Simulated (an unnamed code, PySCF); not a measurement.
# Timings for C2H8GeSi2: r²SCAN, CCSD(T) and more

C2H8GeSi2 (SMILES C#C[SiH]([SiH3])[GeH3]) has 13 atoms, and is taken here as neutral and with spin multiplicity 1. A run at the CCSD(T)/def2-SVP level (136 basis functions) took 11 s in the unnamed code, on 4 threads of an AMD EPYC 7R43 (Zen 3).

Neighbour distances include: Ge–Si 2.40 Å, Si–Si 2.35 Å, Si–C 1.84 Å, C–C 1.22 Å. Single points, run with the unnamed code. Each run used 4 threads of an AMD EPYC 7R43 (Zen 3).
- MP2 (def2-TZVPP, 306 functions; 21 frozen orbitals): 5.7 s; energy −2734.43090 hartree, correlation energy −0.81408 hartree
- CCSD(T) (def2-SVP, 136 functions; 21 frozen orbitals): 11 s; energy −2733.83042 hartree, correlation energy −0.77123 hartree

No ratio is drawn from the two times, since the runs differ in settings.

Another geometry was used too. Neighbour distances include: Ge–Si 2.49 Å, Si–Si 2.41 Å, Si–C 1.89 Å, C–C 1.17 Å. TDDFT calculation with polarisability and fields on a grid, run with PySCF 2.14.0 (with in-house routines). Settings: def2-SVPD (190 functions); density fitting; B3LYP (5 singlets and 2 triplets). Result: lowest singlet excitation 5.52 eV, HOMO–LUMO gap 6.27 eV.

Another geometry was used too. Neighbour distances include: Ge–Si 2.35 Å, Si–Si 2.32 Å, Si–C 1.85 Å, C–C 1.20 Å. Single point, computed with the unnamed code. Settings: def2-SVP (136 functions); no search from other starts. r²SCAN-D4 took 10 s on 2 threads of an Intel Xeon at 2.5 GHz (Skylake/Cascade Lake). Result: energy −2736.32528 hartree, HOMO–LUMO gap 5.92 eV.

The CCSD(T)/def2-SVP run was launched with `dft run input.yaml --threads 4 --pin off --max-ram 7830MiB --events-out events.jsonl --progress --plain --runs-dir runs`.

Each time is the wall time of a single run on a host shared with other jobs, which makes it rough. The times of the unnamed code are those of a development build of December 2026. Unless noted, its times include a search for a lower state from other starts. Results belong to these settings; their convergence is not shown here.
